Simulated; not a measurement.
C2H5OSi at 6 levels of theory: results, times and hardware

C2H5OSi has 9 atoms, and is taken here with a charge of +1 and with spin multiplicity 1. A run at the CCSD(T)/def2-TZVPP level (205 basis functions) finished in 67 s, on 2 threads of an Arm Neoverse V2.

Neighbour distances include: Si–O 1.60 Å, Si–C 1.83 to 2.21 Å, C–O 1.49 Å, C–C 1.55 Å. Single points, run with an electronic-structure code. Settings: def2-TZVPP (205 functions). Each one ran with 2 threads of an Arm Neoverse V2.

Method     Energy (hartree)  Correlation energy (hartree)  HOMO–LUMO gap (eV)  Wall time  Notes
PBE-D4     −443.38240        –                             –                   2.1 s
r²SCAN-D4  −443.60079        –                             –                   4.9 s
B3LYP-D4   −443.74278        –                             –                   2.8 s
PBE0-D4    −443.41753        –                             7.02                3.0 s
ωB97M-V    −443.63162        –                             –                   9.5 s
CCSD(T)    −442.96299        −0.72137                      –                   67 s       8 frozen orbitals

With matching settings and hardware, r²SCAN-D4 took about 2.3 times as long as PBE-D4, ωB97M-V about 4.5 times and CCSD(T) about 32 times.

The CCSD(T) run was launched with:
    dft run in.yaml --threads 2 --pin off --events-out ev --progress --plain --max-ram 4352MiB

Each time is the wall time of a single run on a shared host, where other jobs can slow it. The program was a development build of December 2026, and later builds may differ in speed. Unless noted, its times include a search for a lower state from other starts. The results hold for the settings shown, and need not be converged.
